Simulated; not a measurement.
# C3H8OSn at 11 levels of theory: results, times and hardware

C3H8OSn (SMILES C[CH](C)[Sn][OH]) has 13 atoms, and is taken here as neutral and with spin multiplicity 1. A run at the CCSD(T)/def2-TZVPP level (286 basis functions) needed 5.2 min, on 8 threads of an Arm Neoverse V1.

Neighbour distances include: Sn–O 1.99 Å, Sn–C 2.22 Å, C–C 1.52 Å, O–H 0.96 Å. Single points, run with an electronic-structure code. Settings: core potential. Hardware for each run: 8 threads of an Arm Neoverse V1.

| Method | Basis | Energy (hartree) | Correlation energy (hartree) | HOMO–LUMO gap (eV) | Dipole (D) | Wall time | Notes |
| --- | --- | --- | --- | --- | --- | --- | --- |
| BLYP-D4 | def2-TZVPP (286 functions) | −408.64804 | – | 2.12 | – | 2.0 s |  |
| revPBE-D4 | def2-TZVPP (286 functions) | −408.77432 | – | 2.24 | – | 1.9 s |  |
| B97M-V | def2-TZVPP (286 functions) | −408.73371 | – | 2.37 | – | 7.5 s |  |
| r²SCAN-D4 | def2-TZVPP (286 functions) | −408.72530 | – | 2.47 | 2.01 | 4.3 s | also forces |
| HSE06-D4 | def2-TZVPP (286 functions) | −408.52641 | – | 3.14 | – | 3.0 s |  |
| PBE0-D4 | def2-TZVPP (286 functions) | −408.53955 | – | 3.89 | – | 2.5 s |  |
| r²SCANh-D4 | def2-TZVPP (286 functions) | −408.70385 | – | 3.11 | – | 4.8 s |  |
| PBE-QIDH | def2-TZVPP (286 functions) | −408.30702 | – | – | – | 6.0 s | 8 frozen orbitals |
| MP2 | def2-QZVPP (550 functions) | −407.93009 | −1.35821 | – | – | 25 s | 8 frozen orbitals |
| RPA@PBE | def2-TZVPP (286 functions) | −408.20314 | −1.70547 | – | – | 9.0 s | 8 frozen orbitals |
| CCSD(T) | def2-TZVPP (286 functions) | −407.72176 | −1.16121 | – | – | 5.2 min | 8 frozen orbitals |

On like hardware and at like settings, PBE-QIDH/def2-TZVPP took about 3.1 times as long as BLYP-D4/def2-TZVPP, RPA@PBE/def2-TZVPP about 4.6 times and CCSD(T)/def2-TZVPP about 160 times. No ratio to BLYP-D4/def2-TZVPP is drawn for r²SCAN-D4/def2-TZVPP or MP2/def2-QZVPP, since the runs differ in settings.

The CCSD(T)/def2-TZVPP run was launched with `dft run in.yaml --threads 8 --pin off --events-out ev --progress --plain --max-ram 18278MiB`.

Each time is the wall time of a single run on a shared host, where other jobs can slow it. The times of the program are those of a development build of December 2026. Unless noted, its times include a search for a lower state from other starts. The results hold for the settings shown, and need not be converged.
